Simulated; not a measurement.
# What PBE and r²SCAN cost for HfTi3

The system is a crystal of composition HfTi3. A relaxation of cell and atoms at the r²SCAN level (4 atoms, 12×12×12 k mesh) needed 74 s, on 1 thread of a virtual AMD Turin (Zen 5). Every run below took under five minutes.

Starting cell: 4 atoms, space group Pm-3m, edges of 4.189 Å, angles of 90°, 18.37 Å³ per atom. Relaxations of cell and atoms, computed with an electronic-structure code. Settings: a 12×12×12 k mesh; no spin polarisation.
- PBE (plane waves to 420 eV with PAW): 37 s on 1 thread of an Intel Xeon 6975P-C (Granite Rapids); relaxed volume 18.71 Å³/atom, no gap
- r²SCAN (plane waves to 500 eV with PAW): 74 s on 1 thread of a virtual AMD Turin (Zen 5); relaxed volume 18.65 Å³/atom, no gap

No ratio is drawn from the two times, since the runs differ in hardware and settings.

The r²SCAN run was launched with `dft run input.yaml --threads 1 --pin off --max-ram 3072MiB --backend cpu --events-out ev --progress --plain --runs-dir out`.

Each time is the wall time of a single run on a host shared with other jobs, which makes it rough. The program was a development build of December 2026, and later builds may differ in speed. Results belong to these settings; their convergence is not shown here.
